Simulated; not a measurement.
# What HF and r²SCAN cost for ZnBSiNH5

ZnBSiNH5 has 9 atoms, and is taken here with a charge of +1 and with spin multiplicity 1. A run at the r²SCAN-D4/def2-SVP level (102 basis functions) finished in 2.1 s, on 2 threads of an Arm Neoverse V2.

Neighbour distances include: Zn–Si 2.47 Å, Si–N 1.89 Å, B–Si 2.02 Å, B–N 1.55 Å. Single points, computed with an electronic-structure code. Each one ran with 2 threads of an Arm Neoverse V2.

| Method | Basis | Energy (hartree) | HOMO–LUMO gap (eV) | Wall time | Notes |
| --- | --- | --- | --- | --- | --- |
| r²SCAN-D4 | def2-SVP (102 functions) | −2150.71857 | 2.58 | 2.1 s | no search from other starts |
| HF | STO-3G (42 functions) | −2123.75108 | – | 1.3 s |  |

No cost ratio is given, since the runs differ in settings.

The r²SCAN-D4/def2-SVP run was launched with `dft run input.yaml --threads 2 --pin off --max-ram 4350MiB --events-out events.jsonl --progress --plain --runs-dir runs`.

Times are wall-clock times, each measured once on a shared host, where other jobs can slow it. The times of the program are those of a development build of December 2026. Unless noted, its times include a search for a lower state from other starts. Results belong to these settings; their convergence is not shown here.
